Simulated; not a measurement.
What PBE and CCSD(T) cost for C2H4BrCu

C2H4BrCu has 8 atoms, and is taken here as neutral and with spin multiplicity 1. A run at the CCSD(T)/def2-TZVP level (179 basis functions) needed 73 s, on 4 threads of an Arm Neoverse V1, building on an earlier run.

Neighbour distances: Cu–Br 2.22 Å, Cu–C 2.06 Å, C–C 1.37 Å, C–H 1.10 Å. Single points, run with an electronic-structure code. Settings: def2-TZVP (179 functions); no search from other starts; started from an earlier run. Hardware for each run: 4 threads of an Arm Neoverse V1.

Method        Energy (hartree)  Correlation energy (hartree)  HOMO–LUMO gap (eV)  Wall time  Notes
BLYP-D4       −4293.48356       –                             2.80                2.2 s
PBE-D4        −4292.65783       –                             2.82                2.3 s
r²SCAN-D4     −4293.31854       –                             3.18                4.4 s
HF            −4289.48420       –                             10.93               2.2 s
B3LYP-D4      −4293.47866       –                             4.42                3.2 s
CAM-B3LYP-D4  −4293.57321       –                             7.23                3.7 s
r²SCAN0-D4    −4293.25038       –                             5.13                6.0 s
B2PLYP        −4292.62699       –                             –                   5.5 s      20 frozen orbitals
RPA@PBE       −4290.91229       −1.51082                      –                   4.2 s      20 frozen orbitals
CCSD(T)       −4290.54972       −1.06546                      –                   73 s       20 frozen orbitals

No ratio to PBE-D4 is drawn for the higher levels, because of a start from an earlier run.

The CCSD(T) run was launched with:
    dft run in.yaml --threads 4 --pin off --events-out ev --progress --plain --max-ram 3916MiB

Each time is the wall time of a single run on a shared host, where other jobs can slow it. The times of the program are those of a development build of December 2026. Results belong to these settings; their convergence is not shown here.
